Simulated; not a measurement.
# How long does CCSD(T) take for CH5FOZn?

CH5FOZn has 9 atoms, and is taken here as neutral and with spin multiplicity 1. A run at the CCSD(T)/def2-TZVPP level (227 basis functions) took 51 s, on 8 threads of a virtual AMD Turin. Every run below took under a minute.

Neighbour distances include: Zn–F 2.04 Å, Zn–O 1.78 Å, Zn–C 2.11 Å, Zn–H 1.80 Å. The geometry comes from a search for a transition state. Single points, run with an electronic-structure code. Each run used 8 threads of a virtual AMD Turin.

| Method | Basis | Energy (hartree) | Correlation energy (hartree) | HOMO–LUMO gap (eV) | Wall time | Notes |
| --- | --- | --- | --- | --- | --- | --- |
| BLYP-D4 | def2-TZVPP (227 functions) | −1995.72192 | – | – | 1.3 s |  |
| PBE-D4 | def2-TZVPP (227 functions) | −1995.17922 | – | – | 1.6 s |  |
| B97M-V | def2-TZVPP (227 functions) | −1995.25092 | – | – | 4.0 s |  |
| r²SCAN-D4 | def2-TZVPP (227 functions) | −1995.55882 | – | – | 2.1 s |  |
| HF | STO-3G (38 functions) | −1969.30097 | – | – | 1.1 s |  |
| B3LYP-D4 | def2-TZVPP (227 functions) | −1995.73500 | – | – | 2.0 s |  |
| PBE0-D4 | def2-TZVPP (227 functions) | −1995.19845 | – | 7.50 | 2.1 s |  |
| ωB97M-V | def2-TZVPP (227 functions) | −1995.49374 | – | – | 4.1 s |  |
| PBE-QIDH | def2-TZVPP (227 functions) | −1994.92348 | – | – | 3.8 s | 12 frozen orbitals |
| MP2 | def2-QZVPP (421 functions) | −1994.32533 | −1.32091 | – | 10 s | 12 frozen orbitals |
| RPA@PBE | def2-TZVPP (227 functions) | −1994.62548 | −1.75532 | – | 3.3 s | 12 frozen orbitals |
| CCSD(T) | def2-TZVPP (227 functions) | −1994.18410 | −1.23376 | – | 51 s | 12 frozen orbitals |

On like hardware and at like settings, PBE-QIDH/def2-TZVPP took about 2.4 times as long as PBE-D4/def2-TZVPP, RPA@PBE/def2-TZVPP about 2.1 times and CCSD(T)/def2-TZVPP about 32 times. No ratio to PBE-D4/def2-TZVPP is drawn for MP2/def2-QZVPP, since the runs differ in settings.

The CCSD(T)/def2-TZVPP run was launched with `dft run in.yaml --threads 8 --pin off --events-out ev --progress --plain --max-ram 19148MiB`.

Each time is the wall time of a single run on a shared host, where other jobs can slow it. The times of the program are those of a development build of December 2026. Unless noted, its times include a search for a lower state from other starts. The results hold for the settings shown, and need not be converged.
